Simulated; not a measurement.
# The cost of calculations on Fe3Tl2S4

The system is a crystal of composition Fe3Tl2S4. A run at the r²SCAN level (18 atoms, 5×5×5 k mesh) finished in 51 s, on 6 threads of an Intel Xeon Platinum 8259CL (Cascade Lake). Every run below took under five minutes.

Cell: 18 atoms, space group Ibam, edges of 8.923 Å, angles of 144.8°, 107.2° and 83.5°, 21.13 Å³ per atom. Single points with forces and stress, run with an electronic-structure code.
- PBE (plane waves to 420 eV with PAW; 4×4×4 mesh; spin-polarised; also populations): 99 s on 8 threads of an Intel Xeon at 2.7 GHz; no gap, pressure −1.4 GPa, largest force 0.824 eV/Å, net moment 15.75 μB
- r²SCAN (plane waves to 500 eV with PAW (an earlier set); 5×5×5 mesh; no spin polarisation): 51 s on 6 threads of an Intel Xeon Platinum 8259CL (Cascade Lake); no gap, pressure −9.3 GPa, largest force 1.794 eV/Å

No ratio is drawn from the two times, since the runs differ in hardware and settings. The forces show that the atoms are well away from equilibrium.

The r²SCAN run was launched with `dft run input.yaml --threads 6 --pin off --max-ram 14336MiB --backend cpu --events-out ev --progress --plain --runs-dir out`.

Times are wall-clock times, each measured once on a host shared with other jobs, which makes it rough. The program was a development build of December 2026, and later builds may differ in speed. With spin, its times can include a search for a lower state. Some runs may not have reached the lowest state. Results belong to these settings; their convergence is not shown here.
